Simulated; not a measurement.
# C2H7ClSi2 at 2 levels of theory: results, times and hardware

C2H7ClSi2 (SMILES [SiH3]C=C[SiH2]Cl) has 12 atoms, and is taken here as neutral and with spin multiplicity 3, which need not be its ground state. A run at the r²SCAN0-D3(BJ)-ATM/aug-cc-pVDZ level (190 basis functions) took 17 s, on 4 threads of an Arm Neoverse V2. Every run below took under a minute.

Neighbour distances include: Si–Cl 2.02 Å, Si–C 1.88 Å, C–C 1.33 Å, Si–H 1.46 to 1.47 Å. Single point, run with an electronic-structure code. Settings: def2-SVP (117 functions); unrestricted; no search from other starts. r²SCAN-D4 took 4.2 s on 2 threads of an Intel Xeon at 2.7 GHz. Result: energy −1118.96168 hartree.

Another geometry was used too. Neighbour distances include: Si–Cl 1.97 Å, Si–C 1.95 to 1.97 Å, C–C 1.18 Å, Si–H 1.07 to 1.72 Å. The geometry need not be a minimum. Single point with forces, computed with an electronic-structure code. Settings: aug-cc-pVDZ (190 functions); unrestricted. r²SCAN0-D3(BJ)-ATM took 17 s on 4 threads of an Arm Neoverse V2. Result: energy −1119.07798 hartree, dipole 0.57 D.

The r²SCAN0-D3(BJ)-ATM/aug-cc-pVDZ run was launched with `dft run in.yaml --threads 4 --pin off --events-out ev --progress --plain --max-ram 10444MiB`.

Times are wall-clock times, each measured once on a shared host, where other jobs can slow it. The program was a development build of December 2026, and later builds may differ in speed. Unless noted, its times include a search for a lower state from other starts. The results hold for the settings shown, and need not be converged.
